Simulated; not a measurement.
# The cost of calculations on AsNH

AsNH has 3 atoms, and is taken here with a charge of +1 and with spin multiplicity 5, which need not be its ground state. A run at the CCSD(T)/def2-QZVPP level (176 basis functions) took 90 s, on 1 thread of an Arm Neoverse V1. Every run below took under five minutes.

Neighbour distances: As–N 1.95 Å, As–H 1.53 Å. Single points, run with an electronic-structure code. Settings: def2-QZVPP (176 functions). Each run used 1 thread of an Arm Neoverse V1.

| Method | Energy (hartree) | Correlation energy (hartree) | Wall time | Notes |
| --- | --- | --- | --- | --- |
| BLYP | −2290.79150 | – | 6.0 s | unrestricted |
| PBE | −2290.34537 | – | 6.0 s | unrestricted |
| B97M-V | −2290.32170 | – | 15 s | unrestricted |
| r²SCAN | −2290.71107 | – | 9.5 s | unrestricted |
| HF | −2288.87054 | – | 8.5 s | unrestricted |
| B3LYP | −2290.78737 | – | 7.0 s | unrestricted |
| PBE0 | −2290.41126 | – | 6.5 s | unrestricted |
| ωB97M-V | −2290.60087 | – | 17 s | unrestricted |
| B2PLYP | −2290.29526 | – | 11 s | 15 frozen orbitals; unrestricted |
| CCSD(T) | −2289.12240 | −0.26256 | 90 s | 15 frozen orbitals; restricted open-shell |

No ratio to PBE is drawn for the higher levels, because of different settings or searches for a lower state. The T1 diagnostic reaches 0.064, so coupled cluster is less dependable here than usual.

The CCSD(T) run was launched with `dft run in.yaml --threads 1 --pin off --events-out ev --progress --plain --max-ram 2393MiB`.

Each time is the wall time of a single run on a shared host, where other jobs can slow it. The times of the program are those of a development build of December 2026. Unless noted, its times include a search for a lower state from other starts. Results belong to these settings; their convergence is not shown here.
